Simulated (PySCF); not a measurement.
# C7H9BO at 2 levels of theory: results, times and hardware

C7H9BO (SMILES COC1=CC=CBC=C1) has 18 atoms, and is taken here as neutral and with spin multiplicity 1. An NMR calculation at the PBE0/pcSseg-1 level (198 basis functions) finished in 1.9 min in PySCF, on 1 thread of an Intel Xeon at 2.5 GHz.

Neighbour distances include: C–O 1.35 to 1.40 Å, C–C 1.37 to 1.43 Å, B–C 1.52 to 1.53 Å, C–H 1.09 to 1.10 Å. NMR calculations, computed with PySCF 2.14.0 (with in-house routines). Settings: pcSseg-1 (198 functions); density fitting. Each one ran with 1 thread of an Intel Xeon at 2.5 GHz.

| Method | Mean C shielding (ppm) | Mean H shielding (ppm) | HOMO–LUMO gap (eV) | Wall time | Notes |
| --- | --- | --- | --- | --- | --- |
| PBE0 | 47.3 | 25.04 | 4.94 | 1.9 min | also field gradients, a triplet excitation and fields on a grid |
| ωB97X-D | 47.0 | 25.20 | 8.29 | 98 s |  |

No cost ratio is given, since the runs differ in settings.

Times are wall-clock times, each measured once on a host shared with other jobs, which makes it rough. Results belong to these settings; their convergence is not shown here.
